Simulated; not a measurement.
# The cost of calculations on AlBH4

AlBH4 has 6 atoms, and is taken here as neutral and with spin multiplicity 1. A run at the CCSD(T)/def2-TZVPP level (129 basis functions) took 5.5 s, on 2 threads of an Intel Xeon Platinum 8259CL (Cascade Lake). Every run below took under ten seconds.

Neighbour distances: Al–B 2.02 Å, Al–H 1.60 Å, B–H 1.20 to 1.26 Å. Single points, run with an electronic-structure code. Settings: def2-TZVPP (129 functions). Each one ran with 2 threads of an Intel Xeon Platinum 8259CL (Cascade Lake).

| Method | Energy (hartree) | Correlation energy (hartree) | HOMO–LUMO gap (eV) | Wall time | Notes |
| --- | --- | --- | --- | --- | --- |
| PBE-D4 | −269.45123 | – | – | 1.4 s |  |
| r²SCAN-D4 | −269.58593 | – | – | 2.3 s |  |
| B3LYP-D4 | −269.67567 | – | – | 1.7 s |  |
| PBE0-D4 | −269.48110 | – | 4.89 | 1.7 s |  |
| ωB97M-V | −269.58844 | – | – | 4.7 s |  |
| CCSD(T) | −269.12031 | −0.25053 | – | 5.5 s | 6 frozen orbitals |

On like hardware and at like settings, r²SCAN-D4 took about 1.6 times as long as PBE-D4, ωB97M-V about 3.3 times and CCSD(T) about 3.9 times.

The CCSD(T) run was launched with `dft run in.yaml --threads 2 --pin off --events-out ev --progress --plain --max-ram 4352MiB`.

Times are wall-clock times, each measured once on a shared host, where other jobs can slow it. The program was a development build of December 2026, and later builds may differ in speed. Unless noted, its times include a search for a lower state from other starts. Results belong to these settings; their convergence is not shown here.
